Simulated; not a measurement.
# Timings for C3H4B: r²SCAN, CCSD(T) and more

C3H4B (SMILES BC#C[CH2]) has 8 atoms, and is taken here as neutral and with spin multiplicity 2. A run at the CCSD(T)/def2-SVP level (76 basis functions) finished in 13 s, on 1 thread of an Intel Xeon Platinum 8175M (Skylake).

Neighbour distances: C–C 1.25 to 1.36 Å, B–C 1.49 Å, C–H 1.09 Å, B–H 1.21 Å. Single points, run with an electronic-structure code. Settings: unrestricted. Hardware for each run: 1 thread of an Intel Xeon Platinum 8175M (Skylake).
- MP2 (def2-TZVPP, 180 functions; 4 frozen orbitals): 8.1 s; energy −141.09000 hartree, correlation energy −0.51516 hartree
- CCSD(T) (def2-SVP, 76 functions; 4 frozen orbitals): 13 s; energy −140.91391 hartree, correlation energy −0.49493 hartree

No cost ratio is given, since the runs differ in settings. ⟨S²⟩ of the unrestricted determinant reaches 1.01, against 0.75 for a pure spin state.

Another geometry was used too. Neighbour distances: C–C 1.24 to 1.34 Å, B–C 1.47 Å, C–H 1.08 Å, B–H 1.17 Å. Single point, computed with an electronic-structure code. Settings: def2-SVP (76 functions); unrestricted; no search from other starts. r²SCAN-D4 took 3.6 s on 1 thread of an Intel Xeon Platinum 8175M (Skylake). Result: energy −141.25776 hartree.

The CCSD(T)/def2-SVP run was launched with `dft run input.yaml --threads 1 --pin off --max-ram 2610MiB --events-out events.jsonl --progress --plain --runs-dir runs`.

Times are wall-clock times, each measured once on a shared host, where other jobs can slow it. The times of the program are those of a development build of December 2026. Unless noted, its times include a search for a lower state from other starts. The results hold for the settings shown, and need not be converged.
